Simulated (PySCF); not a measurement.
# What PBE0 and B3LYP cost for CH3Br3Si

CH3Br3Si (SMILES C[Si](Br)(Br)Br) has 8 atoms, and is taken here as neutral and with spin multiplicity 1. An NMR calculation at the B3LYP/pcSseg-1 level (179 basis functions) finished in 59 s in PySCF, on 1 thread of an Intel Xeon at 2.5 GHz. Every run below took under five minutes.

Neighbour distances: Si–Br 2.22 Å, Si–C 1.85 Å, C–H 1.10 Å. NMR calculations, computed with PySCF 2.14.0 (with in-house routines). Settings: pcSseg-1 (179 functions); density fitting. Hardware for each run: 1 thread of an Intel Xeon at 2.5 GHz.

| Method | Mean C shielding (ppm) | Mean H shielding (ppm) | HOMO–LUMO gap (eV) | Wall time | Notes |
| --- | --- | --- | --- | --- | --- |
| B3LYP | 159.5 | 30.23 | 7.14 | 59 s |  |
| PBE0 | 165.4 | 30.07 | 7.67 | 79 s | also field gradients and fields on a grid |

No cost ratio is given, since the runs differ in settings.

Each time is the wall time of a single run on a host shared with other jobs, which makes it rough. Results belong to these settings; their convergence is not shown here.
